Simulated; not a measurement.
# Timings for C2H8AlBS: HF and r²SCAN

C2H8AlBS has 13 atoms, and is taken here as neutral and with spin multiplicity 1. A run at the r²SCAN-D4/def2-SVP level (118 basis functions) took 1.2 s, on 2 threads of an Intel Xeon 6975P-C (Granite Rapids). Every run below took under ten seconds.

Neighbour distances include: Al–S 2.45 Å, C–S 1.88 Å, Al–C 2.00 to 2.01 Å, Al–B 2.48 Å. Single points, computed with an electronic-structure code. Each one ran with 2 threads of an Intel Xeon 6975P-C (Granite Rapids).
- r²SCAN-D4 (def2-SVP, 118 functions; no search from other starts): 1.2 s; energy −746.07376 hartree, HOMO–LUMO gap 4.32 eV
- HF (STO-3G, 41 functions): 0.14 s; energy −736.02589 hartree

No cost ratio is given, since the runs differ in settings.

The r²SCAN-D4/def2-SVP run was launched with `dft run input.yaml --threads 2 --pin off --max-ram 5220MiB --events-out events.jsonl --progress --plain --runs-dir runs`.

Times are wall-clock times, each measured once on a shared host, where other jobs can slow it. The program was a development build of December 2026, and later builds may differ in speed. Unless noted, its times include a search for a lower state from other starts. Results belong to these settings; their convergence is not shown here.
